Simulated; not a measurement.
# CH3BSn at 5 levels of theory: results, times and hardware

CH3BSn (SMILES B#[C][SnH3]) has 6 atoms, and is taken here as neutral and with spin multiplicity 1. A run at the B3LYP-D4/def2-TZVPP level (154 basis functions) finished in 2.7 s, on 2 threads of an Arm Neoverse V2.

Neighbour distances: Sn–C 2.14 Å, B–C 1.38 Å, Sn–H 1.71 Å. Single points, computed with an electronic-structure code. Settings: def2-TZVPP (154 functions); core potential. Each run used 2 threads of an Arm Neoverse V2.

| Method | Energy (hartree) | HOMO–LUMO gap (eV) | Wall time |
| --- | --- | --- | --- |
| PBE-D4 | −278.71922 | – | 2.5 s |
| r²SCAN-D4 | −278.84875 | – | 5.5 s |
| B3LYP-D4 | −278.89736 | – | 2.7 s |
| PBE0-D4 | −278.72526 | 2.05 | 2.5 s |
| ωB97M-V | −278.72251 | – | 19 s |

With matching settings and hardware, r²SCAN-D4 took about 2.2 times as long as PBE-D4, and ωB97M-V about 7.5 times.

The B3LYP-D4 run was launched with `dft run in.yaml --threads 2 --pin off --events-out ev --progress --plain --max-ram 4352MiB`.

Each time is the wall time of a single run on a shared host, where other jobs can slow it. The times of the program are those of a development build of December 2026. Unless noted, its times include a search for a lower state from other starts. Results belong to these settings; their convergence is not shown here.
